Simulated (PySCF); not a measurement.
# What B97-2 and PBE0 cost for C6H4BBrF2

C6H4BBrF2 (SMILES FB(F)c1cccc(Br)c1) has 14 atoms, and is taken here as neutral and with spin multiplicity 1. An NMR calculation at the PBE0/pcSseg-1 level (214 basis functions) needed 47 s in PySCF, on 1 thread of an Arm Neoverse V2. Every run below took under a minute.

Neighbour distances include: C–Br 1.89 Å, B–F 1.32 Å, C–C 1.39 to 1.40 Å, B–C 1.55 Å. NMR calculations, computed with PySCF 2.14.0 (with in-house routines). Settings: pcSseg-1 (214 functions); density fitting. Each run used 1 thread of an Arm Neoverse V2.
- B97-2: 37 s; mean C shielding 46.8 ppm, mean H shielding 23.60 ppm, HOMO–LUMO gap 5.35 eV
- PBE0 (also field gradients and fields on a grid): 47 s; mean C shielding 44.4 ppm, mean H shielding 23.41 ppm, HOMO–LUMO gap 5.60 eV

No ratio is drawn from the two times, since the runs differ in settings.

Times are wall-clock times, each measured once on a shared host, where other jobs can slow it. Results belong to these settings; their convergence is not shown here.
